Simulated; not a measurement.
# C2H6ClSc at 2 levels of theory: results, times and hardware

C2H6ClSc has 10 atoms, and is taken here as neutral and with spin multiplicity 3, which need not be its ground state. A run at the r²SCAN-D4/def2-SVP level (107 basis functions) finished in 5.1 s, on 2 threads of an Arm Neoverse V2. Every run below took under ten seconds.

Neighbour distances: Sc–Cl 2.32 Å, Sc–C 2.29 to 2.45 Å, Sc–H 1.80 Å, C–H 1.09 to 1.10 Å. Single points, run with an electronic-structure code. Settings: unrestricted. Each run used 2 threads of an Arm Neoverse V2.
- r²SCAN-D4 (def2-SVP, 107 functions; no search from other starts): 5.1 s; energy −1300.23424 hartree
- HF (STO-3G, 43 functions): 0.38 s; energy −1285.03207 hartree

No ratio is drawn from the two times, since the runs differ in settings.

The r²SCAN-D4/def2-SVP run was launched with `dft run input.yaml --threads 2 --pin off --max-ram 5220MiB --events-out events.jsonl --progress --plain --runs-dir runs`.

Each time is the wall time of a single run on a shared host, where other jobs can slow it. The program was a development build of December 2026, and later builds may differ in speed. Unless noted, its times include a search for a lower state from other starts. Results belong to these settings; their convergence is not shown here.
